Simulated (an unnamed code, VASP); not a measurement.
# How long does r²SCAN take for HfCo2Al?

The system is a crystal of composition HfCo2Al. A relaxation of cell and atoms at the r²SCAN level (4 atoms, 14×14×14 k mesh) finished in 4.7 min in the unnamed code, on 1 thread of an Intel Xeon Platinum 8259CL (Cascade Lake).

Starting cell: 4 atoms, space group Fm-3m, edges of 4.270 Å, angles of 60°, 13.77 Å³ per atom. Relaxation of cell and atoms, computed with the unnamed code. Further output: populations. Settings: plane waves to 500 eV with PAW; a 14×14×14 k mesh; spin-polarised. r²SCAN took 4.7 min on 1 thread of an Intel Xeon Platinum 8259CL (Cascade Lake). Result: relaxed volume 13.51 Å³/atom, no gap, net moment 1.00 μB.

The cell is the same as at the start above. Single point with populations, computed with VASP 6.6.1. Settings: plane waves to 600 eV with PAW (Al, Co, Hf_pv); a 6×6×6 k mesh; spin-polarised; PBE. Result: no gap, pressure −0.8 GPa, net moment 1.00 μB.

The r²SCAN run was launched with `dft run input.yaml --threads 1 --pin off --max-ram 2560MiB --backend cpu --events-out ev --progress --plain --runs-dir out`.

Each time is the wall time of a single run on a shared host, where other jobs can slow it. The unnamed code was a development build of December 2026, and later builds may differ in speed. With spin, its times can include a search for a lower state. Some runs may not have reached the lowest state. Results belong to these settings; their convergence is not shown here.
